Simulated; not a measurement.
# What r²SCAN and B97 cost for CH6FInO4Si

CH6FInO4Si has 14 atoms, and is taken here with a charge of −1 and with spin multiplicity 2. A run at the B97/ANO-RCC-VTZP level (366 basis functions) finished in 36 s, on one NVIDIA H100 GPU and 2 threads of an AMD EPYC 7R13 (Zen 3). Every run below took under a minute.

Neighbour distances include: In–Si 2.82 Å, In–F 1.98 Å, In–O 2.03 to 2.38 Å, In–C 2.11 Å. Single points with forces, computed with an electronic-structure code. Each run used one NVIDIA H100 GPU and 2 threads of an AMD EPYC 7R13 (Zen 3).
- r²SCAN+rVV10 (x2c-TZVPPall, 372 functions; restricted open-shell): 29 s; energy −6614.01647 hartree
- B97 (ANO-RCC-VTZP, 366 functions; unrestricted): 36 s; energy −6613.97808 hartree

No cost ratio is given, since the runs differ in settings.

The B97/ANO-RCC-VTZP run was launched with `dft run in.yaml --threads 2 --pin off --events-out ev --progress --plain --max-ram 32768MiB --backend cuda --devices 0, --max-vram 18GiB`.

Each time is the wall time of a single run on a host shared with other jobs, which makes it rough. Other jobs may have used the GPU too. The program was a development build of December 2026, and later builds may differ in speed. Unless noted, its times include a search for a lower state from other starts. The results hold for the settings shown, and need not be converged.
